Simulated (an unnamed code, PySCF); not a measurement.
# Ir3: results and run times by method

Ir3 has 3 atoms, and is taken here with a charge of +1 and with spin multiplicity 3, which need not be its ground state. A run at the RPA@PBE/def2-TZVP level (120 basis functions) finished in 20 s in the unnamed code, on 4 threads of an Intel Xeon at 2.5 GHz, building on an earlier run.

Neighbour distances: Ir–Ir 2.33 to 2.39 Å. Single points, computed with the unnamed code. Settings: def2-TZVP (120 functions); unrestricted; core potential; started from an earlier run. Each one ran with 4 threads of an Intel Xeon at 2.5 GHz.

| Method | Energy (hartree) | Correlation energy (hartree) | Wall time | Notes |
| --- | --- | --- | --- | --- |
| PBE-D4 | −312.86478 | – | 21 s | no search from other starts |
| revPBE-D4 | −312.98791 | – | 20 s | no search from other starts |
| r²SCAN-D4 | −312.84171 | – | 79 s | no search from other starts |
| PBE0-D4 | −312.65329 | – | 3.8 min |  |
| ωB97X-V | −312.51862 | – | 70 s | no search from other starts |
| B2PLYP | −312.14679 | – | 32 s | no frozen orbitals; no search from other starts |
| RPA@PBE | −311.65450 | −1.78082 | 20 s | no frozen orbitals; no search from other starts |

No ratio to PBE-D4 is drawn for the higher levels, because of different settings or a start from an earlier run. ⟨S²⟩ of the unrestricted determinant reaches 3.31, against 2.00 for a pure spin state.

Another geometry was used too. Neighbour distances: Ir–Ir 2.40 to 2.41 Å. Single points with forces, computed with PySCF 2.14.0. Settings: Ir def2-SVP with ECP60 (96 functions); unrestricted; density fitting; started from an earlier run. Each one ran with 2 threads of an Arm Neoverse V1.

| Method | Energy (hartree) |
| --- | --- |
| r²SCAN | −312.80972 |
| HF | −310.04758 |
| PBE0 | −312.61455 |

No ratio to r²SCAN is drawn for PBE0, because of a start from an earlier run. ⟨S²⟩ of the unrestricted determinant reaches 3.85, against 2.00 for a pure spin state.

The RPA@PBE/def2-TZVP run was launched with `dft run in.yaml --threads 4 --pin off --events-out ev --progress --plain --max-ram 3916MiB`.

Each time is the wall time of a single run on a shared host, where other jobs can slow it. The times of the unnamed code are those of a development build of December 2026. Unless noted, its times include a search for a lower state from other starts. The results hold for the settings shown, and need not be converged.
